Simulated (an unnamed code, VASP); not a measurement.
Sr2PdSb2 at 2 levels of theory: results, times and hardware

The system is a crystal of composition Sr2PdSb2. A relaxation of cell and atoms at the r²SCAN+rVV10 level (10 atoms, 4×4×4 k mesh) needed 2.4 min in the unnamed code, on 4 threads of an Arm Neoverse V1.

Starting cell: 10 atoms, space group Cmcm, edges of 8.177, 8.177 and 5.606 Å, angles of 90°, 90° and 130.8°, 28.38 Å³ per atom. Relaxation of cell and atoms, run with the unnamed code. Further output: fields on a grid. Settings: plane waves to 500 eV with PAW; a 4×4×4 k mesh; no spin polarisation. r²SCAN+rVV10 took 2.4 min on 4 threads of an Arm Neoverse V1. Result: relaxed volume 29.01 Å³/atom, no gap.

The cell is the same as at the start above. Single point with forces, stress and fields on a grid, computed with VASP 6.6.1. Settings: plane waves to 500 eV with PAW (Pd, Sb, Sr_sv); a 4×4×4 k mesh; no spin polarisation; PBEsol. Result: no gap, pressure 0.1 GPa, largest force 0.011 eV/Å.

The r²SCAN+rVV10 run was launched with:
    dft run input.yaml --threads 4 --pin off --max-ram 4608MiB --backend cpu --events-out ev --progress --plain --runs-dir out

Times are wall-clock times, each measured once on a shared host, where other jobs can slow it. The times of the unnamed code are those of a development build of December 2026. The results hold for the settings shown, and need not be converged.
